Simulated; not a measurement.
# LiTaSe2: results and run times by method

The system is a crystal of composition LiTaSe2. A run at the HSE06 level (4 atoms, 6×6×3 k mesh) took 35 s, on 4 threads of an Intel Xeon Platinum 8259CL (Cascade Lake). Every run below took under a minute.

Cell: 4 atoms, space group P-3m1, edges of 3.547, 3.547 and 6.837 Å, angles of 90°, 90° and 120°, 18.63 Å³ per atom. Single points with forces, run with an electronic-structure code. Settings: a 6×6×3 k mesh.
- PBE+U (plane waves to 420 eV with PAW; U = 1 eV on Ta; no spin polarisation; also stress and populations): 0.99 s on 2 threads of an AMD EPYC 9R45 (Zen 5); no gap, pressure −0.6 GPa, largest force 0.049 eV/Å
- r²SCAN+U (plane waves to 500 eV with PAW; U = 4 eV on Ta; spin-polarised; also stress and populations): 21 s on 4 threads of an Intel Xeon Platinum 8488C (Sapphire Rapids); gap 0.25 eV, pressure 9.7 GPa, largest force 0.292 eV/Å, net moment 2.00 μB
- HSE06 (plane waves to 600 eV with PAW; no spin polarisation): 35 s on 4 threads of an Intel Xeon Platinum 8259CL (Cascade Lake); largest force 0.383 eV/Å

No ratio to PBE+U is drawn for r²SCAN+U or HSE06, since the runs differ in hardware and settings.

The HSE06 run was launched with `dft run input.yaml --threads 4 --pin off --max-ram 12288MiB --backend cpu --events-out ev --progress --plain --runs-dir out`.

Times are wall-clock times, each measured once on a host shared with other jobs, which makes it rough. The times of the program are those of a development build of December 2026. Gaps are read on the k mesh, which can miss the band edges. Results belong to these settings; their convergence is not shown here.
